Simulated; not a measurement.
# Timings for MgSiH3S: r²SCAN, CCSD(T) and more

MgSiH3S (SMILES [MgH][S+]=[SiH2]) has 6 atoms, and is taken here with a charge of +1 and with spin multiplicity 1. A run at the CCSD(T)/def2-TZVPP level (158 basis functions) took 66 s, on 1 thread of an Intel Xeon at 2.5 GHz (Skylake/Cascade Lake). Every run below took under five minutes.

Neighbour distances: Si–S 2.01 Å, Mg–S 2.49 Å, Si–H 1.48 Å, Mg–H 1.67 Å. Single points, computed with an electronic-structure code. Each run used 1 thread of an Intel Xeon at 2.5 GHz (Skylake/Cascade Lake).

| Method | Basis | Energy (hartree) | Correlation energy (hartree) | HOMO–LUMO gap (eV) | Wall time | Notes |
| --- | --- | --- | --- | --- | --- | --- |
| PBE0 | def2-TZVPD (151 functions) | −888.97357 | – | 4.23 | 11 s | also forces |
| CCSD(T) | def2-TZVPP (158 functions) | −888.16357 | −0.53349 | – | 66 s | 11 frozen orbitals |

No cost ratio is given, since the runs differ in settings.

Another geometry was used too. Neighbour distances: Si–S 2.02 Å, Mg–S 2.41 Å, Si–H 1.45 to 1.46 Å, Mg–H 1.56 Å. Single point, computed with an electronic-structure code. Settings: def2-SVP (69 functions); no search from other starts. r²SCAN-D4 took 5.1 s on 1 thread of an Intel Xeon at 2.5 GHz (Skylake/Cascade Lake). Result: energy −888.94511 hartree.

A busy host probably lengthened the run of r²SCAN-D4.

The CCSD(T)/def2-TZVPP run was launched with `dft run input.yaml --threads 1 --pin off --max-ram 2610MiB --events-out events.jsonl --progress --plain --runs-dir runs`.

Times are wall-clock times, each measured once on a host shared with other jobs, which makes it rough. The times of the program are those of a development build of December 2026. Unless noted, its times include a search for a lower state from other starts. Results belong to these settings; their convergence is not shown here.
